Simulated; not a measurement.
# C5H4ClPS: results and run times by method

C5H4ClPS (SMILES Sc1cpcc(Cl)c1) has 12 atoms, and is taken here as neutral and with spin multiplicity 1. A run at the CCSD(T)/def2-SVP level (144 basis functions) finished in 63 s, on 2 threads of an Arm Neoverse V1. Every run below took under five minutes.

Neighbour distances include: C–Cl 1.76 Å, C–S 1.78 Å, C–P 1.75 Å, C–C 1.40 to 1.41 Å. Single points, run with an electronic-structure code. Hardware for each run: 2 threads of an Arm Neoverse V1.

| Method | Basis | Energy (hartree) | Correlation energy (hartree) | Wall time | Notes |
| --- | --- | --- | --- | --- | --- |
| MP2 | def2-TZVPP (337 functions) | −1390.81204 | −1.30012 | 31 s | 20 frozen orbitals |
| CCSD(T) | def2-SVP (144 functions) | −1390.02060 | −1.13454 | 63 s | 20 frozen orbitals |

No ratio is drawn from the two times, since the runs differ in settings.

Another geometry was used too. Neighbour distances include: C–Cl 1.74 Å, C–S 1.77 Å, C–P 1.73 Å, C–C 1.38 to 1.39 Å. Single point, computed with an electronic-structure code. Settings: def2-SVP (144 functions); no search from other starts. r²SCAN-D4 took 6.0 s on 2 threads of an Arm Neoverse V1. Result: energy −1391.96799 hartree, HOMO–LUMO gap 3.52 eV.

The CCSD(T)/def2-SVP run was launched with `dft run input.yaml --threads 2 --pin off --max-ram 5220MiB --events-out events.jsonl --progress --plain --runs-dir runs`.

Times are wall-clock times, each measured once on a shared host, where other jobs can slow it. The times of the program are those of a development build of December 2026. Unless noted, its times include a search for a lower state from other starts. Results belong to these settings; their convergence is not shown here.
